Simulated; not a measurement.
# TiSiH3OCl3 at 2 levels of theory: results, times and hardware

TiSiH3OCl3 has 9 atoms, and is taken here as neutral and with spin multiplicity 3, which need not be its ground state. A run at the r²SCAN-D4/def2-SVP level (132 basis functions) finished in 16 s, on 2 threads of an Arm Neoverse V1. Every run below took under a minute.

Neighbour distances include: Ti–Cl 2.16 to 2.29 Å, Ti–Si 3.03 Å, Ti–O 1.81 Å, Si–O 1.58 Å. Single points, run with an electronic-structure code. Settings: unrestricted. Hardware for each run: 2 threads of an Arm Neoverse V1.

| Method | Basis | Energy (hartree) | Wall time | Notes |
| --- | --- | --- | --- | --- |
| r²SCAN-D4 | def2-SVP (132 functions) | −2595.89978 | 16 s | no search from other starts |
| HF | STO-3G (62 functions) | −2564.96387 | 11 s |  |

No cost ratio is given, since the runs differ in settings.

The r²SCAN-D4/def2-SVP run was launched with `dft run input.yaml --threads 2 --pin off --max-ram 6090MiB --events-out events.jsonl --progress --plain --runs-dir runs`.

Each time is the wall time of a single run on a shared host, where other jobs can slow it. The times of the program are those of a development build of December 2026. Unless noted, its times include a search for a lower state from other starts. Results belong to these settings; their convergence is not shown here.
